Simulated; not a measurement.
# The cost of calculations on BH4SOF

BH4SOF has 8 atoms, and is taken here as neutral and with spin multiplicity 1. A geometry optimisation at the PBE0/def2-SVP level (80 basis functions) finished in 30 s, on 1 thread of an AMD EPYC 7R43 (Zen 3).

Neighbour distances at the start include: B–S 1.87 Å, B–O 1.34 Å, S–H 1.35 Å, F–H 0.92 Å. No bond of normal length joins BH3SO and HF, which come within 2.47 Å. Geometry optimisation, computed with an electronic-structure code. Settings: def2-SVP (80 functions). PBE0 took 30 s on 1 thread of an AMD EPYC 7R43 (Zen 3). Result: energy −599.95894 hartree, dipole 2.11 D.

Neighbour distances at the start include: B–S 1.87 Å, B–O 1.36 Å, S–H 1.36 Å, F–H 0.93 Å. No bond of normal length joins BH3SO and HF, which come within 2.46 Å. Geometry optimisation, run with an electronic-structure code. Settings: def2-SVP (80 functions). revPBE-D4 took 12 s on 1 thread of an Intel Xeon Platinum 8488C (Sapphire Rapids). Result: energy −600.18272 hartree, dipole 1.94 D.

The PBE0 run was launched with `dft run input.yaml --threads 1 --pin off --max-ram 2048MiB --backend cpu --events-out ev --progress --plain --runs-dir out`.

Times are wall-clock times, each measured once on a host shared with other jobs, which makes it rough. The times of the program are those of a development build of December 2026. Unless noted, its times include a search for a lower state from other starts. Results belong to these settings; their convergence is not shown here.
